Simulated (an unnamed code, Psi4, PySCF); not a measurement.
# The cost of calculations on SnH2OF

SnH2OF (SMILES [OH][SnH][F]) has 5 atoms, and is taken here as neutral and with spin multiplicity 2.

Neighbour distances: Sn–F 1.93 Å, Sn–O 1.96 Å, Sn–H 1.74 Å, O–H 0.96 Å. Single points, computed with Psi4 1.11. Settings: unrestricted.

| Method | Basis | Energy (hartree) | Correlation energy (hartree) | Dipole (D) | Wall time | Hardware | Notes |
| --- | --- | --- | --- | --- | --- | --- | --- |
| Teter93 | def2-TZVPPD (170 functions) | −389.15453 | – | 1.74 | 16 s | 1 thread, AMD EPYC 7R43 (Zen 3) | density fitting; core potential |
| MS2 | def2-QZVP (256 functions) | −390.65085 | – | 1.66 | 53 s | 1 thread, Intel Xeon Platinum 8375C (Ice Lake) | density fitting; core potential |
| HF | def2-QZVPP (256 functions) | −388.93139 | – | 2.33 | 6.6 s | 1 thread, Intel Xeon Platinum 8581C (Emerald Rapids) | density fitting; core potential |
| PBE0 | def2-TZVP (124 functions) | −390.49440 | – | 1.91 | 76 s | 1 thread, AMD EPYC 7R43 (Zen 3) | core potential; also forces |
| MP2 | 3-21G (53 functions) | −6171.08682 | −0.28082 | – | 4.2 s | 1 thread, AMD EPYC 7R43 (Zen 3) | 20 frozen orbitals |

No ratio to Teter93/def2-TZVPPD is drawn for MS2/def2-QZVP, PBE0/def2-TZVP or MP2/3-21G, since the runs differ in hardware or settings.

The geometry is the same as above. Single point, run with PySCF 2.14.0. Settings: STO-3G (41 functions); restricted open-shell; sfX2C; CCSD(T) (20 frozen orbitals). Result: energy −6242.29398 hartree, correlation energy −0.11462 hartree.

Another geometry was used too. Neighbour distances: Sn–F 1.95 Å, Sn–O 1.98 Å, Sn–H 1.74 Å, O–H 0.97 Å. Single points, run with the unnamed code. Settings: def2-TZVP (124 functions); unrestricted; core potential. Each one ran with 1 thread of an Intel Xeon Platinum 8488C (Sapphire Rapids).

| Method | Energy (hartree) | Correlation energy (hartree) | Notes |
| --- | --- | --- | --- |
| PBE | −390.49363 | – |  |
| HF | −388.91658 | – |  |
| B3LYP | −390.74345 | – |  |
| MP2 | −389.71176 | −0.79518 | 6 frozen orbitals |

No ratio to PBE is drawn for B3LYP or MP2, because of searches for a lower state.

The MP2/def2-TZVP run was launched with `dft run input.yaml --threads 1 --pin off --max-ram 3480MiB --events-out events.jsonl --progress --plain --runs-dir runs`.

Each time is the wall time of a single run on a shared host, where other jobs can slow it. The unnamed code was a development build of December 2026. Results belong to these settings; their convergence is not shown here.
